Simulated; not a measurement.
# What PBE and CCSD(T) cost for BSiNH5OF

BSiNH5OF (SMILES NB(O)[SiH2]F) has 10 atoms, and is taken here as neutral and with spin multiplicity 1. A run at the CCSD(T)/def2-TZVPP level (236 basis functions) needed 2.0 min, on 4 threads of an Arm Neoverse V1. Every run below took under five minutes.

Neighbour distances include: Si–F 1.62 Å, B–Si 2.03 Å, B–O 1.37 Å, B–N 1.40 Å. Single points, run with an electronic-structure code. Each run used 4 threads of an Arm Neoverse V1.

| Method | Basis | Energy (hartree) | Correlation energy (hartree) | HOMO–LUMO gap (eV) | Dipole (D) | Wall time | Notes |
| --- | --- | --- | --- | --- | --- | --- | --- |
| PBE-D4 | def2-TZVPP (236 functions) | −547.01494 | – | 5.63 | 2.05 | 2.2 s | also forces |
| r²SCAN-D4 | def2-TZVPP (236 functions) | −547.29564 | – | 6.34 | 2.05 | 4.3 s | also forces |
| B3LYP-D4 | def2-TZVPP (236 functions) | −547.48812 | – | 7.43 | 2.08 | 3.7 s | also forces |
| PBE0-D4 | def2-TZVPP (236 functions) | −547.05287 | – | 7.85 | – | 2.5 s |  |
| ωB97X-V | def2-TZVPP (236 functions) | −547.31729 | – | 12.26 | – | 6.5 s |  |
| B2PLYP | def2-TZVPP (236 functions) | −547.15818 | – | – | – | 4.4 s | 9 frozen orbitals |
| MP2 | def2-QZVPP (448 functions) | −546.58229 | −0.99698 | – | – | 17 s | 9 frozen orbitals |
| CCSD(T) | def2-TZVPP (236 functions) | −546.54920 | −0.98550 | – | – | 2.0 min | 9 frozen orbitals |

On like hardware and at like settings, r²SCAN-D4/def2-TZVPP took about 2.0 times as long as PBE-D4/def2-TZVPP, and B3LYP-D4/def2-TZVPP about 1.7 times. No ratio to PBE-D4/def2-TZVPP is drawn for the other higher levels, since the runs differ in settings.

The CCSD(T)/def2-TZVPP run was launched with `dft run in.yaml --threads 4 --pin off --events-out ev --progress --plain --max-ram 10444MiB`.

Each time is the wall time of a single run on a shared host, where other jobs can slow it. The times of the program are those of a development build of December 2026. Unless noted, its times include a search for a lower state from other starts. Results belong to these settings; their convergence is not shown here.
